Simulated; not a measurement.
# Timings for SrHf7HO16: PBE, HSE06 and more

The system is a supercell of composition SrHf7HO16 with a charge of +1 per cell. A run at the HSE06 level (25 atoms, 1×1×1 shifted k mesh) took 26 s, on one NVIDIA H100 GPU and 2 threads of an AMD EPYC 7R13 (Zen 3), building on an earlier run. Every run below took under a minute.

Cell: 25 atoms, edges of 7.471, 6.784 and 7.336 Å, angles of 63.8°, 65.7° and 61.7°, 11.36 Å³ per atom. Single points with forces, computed with an electronic-structure code. Settings: a 1×1×1 shifted k mesh; no spin polarisation. Each one ran with one NVIDIA H100 GPU and 2 threads of an AMD EPYC 7R13 (Zen 3).

| Method | Basis | Gap (eV) | Largest force (eV/Å) | Wall time | Notes |
| --- | --- | --- | --- | --- | --- |
| PBE | PAW (an earlier set), 550 eV | 0.16 | 0.029 | 5.0 s |  |
| r²SCAN | PAW (an earlier set), 500 eV | 0.19 | 0.468 | 6.2 s |  |
| HSE06 | PAW (an earlier set), 420 eV | 0.74 | 0.645 | 26 s | started from an earlier run; also populations and analysis of states |

No ratio to PBE is drawn for r²SCAN or HSE06, since the runs differ in settings. At one k point in this cell, the results of HSE06 may be off.

Times are wall-clock times, each measured once on a host shared with other jobs, which makes it rough. Other jobs may have used the GPU too. The times of the program are those of a development build of December 2026. Gaps lie between the cell's highest filled and lowest empty level on the k mesh. The 1×1×1 mesh is coarse, and a denser one would cost more. Results belong to these settings; their convergence is not shown here.
